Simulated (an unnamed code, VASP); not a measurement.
# The cost of calculations on Y2AsN3

The system is a crystal of composition Y2AsN3. A relaxation of cell and atoms at the r²SCAN+rVV10 level (6 atoms, 12×12×4 k mesh) needed 47 min in VASP, with 1 MPI rank on an Intel Xeon.

Starting cell: 6 atoms, space group P-3m1, edges of 3.385, 3.385 and 8.201 Å, angles of 90°, 90° and 120°, 13.56 Å³ per atom. Relaxation of cell and atoms, computed with VASP 6.6.1. Settings: plane waves to 660 eV with PAW (As, N, Y_sv); a 12×12×4 k mesh; no spin polarisation. r²SCAN+rVV10 took 47 min with 1 MPI rank on an Intel Xeon. Result: relaxed volume 13.79 Å³/atom, gap 0.93 eV.

The time of r²SCAN+rVV10 includes a first relaxation with PBE, which took 10 min.

Starting cell: 6 atoms, space group P1, edges of 3.356, 3.380 and 8.255 Å, angles of 89.8°, 91.2° and 120.1°, 13.50 Å³ per atom. Relaxation of cell and atoms, run with the unnamed code. Settings: plane waves to 420 eV with PAW; a 6×6×2 k mesh; no spin polarisation; PBEsol. Result: relaxed volume 14.81 Å³/atom, gap 0.40 eV.

Each step of the r²SCAN+rVV10 run was launched with `mpirun -np 1 vasp_std > vasp.out`.

Times are wall-clock times, each measured once on a shared host, where other jobs can slow it. The unnamed code was a development build of December 2026. Gaps are read on the k mesh, which can miss the band edges. Results belong to these settings; their convergence is not shown here.
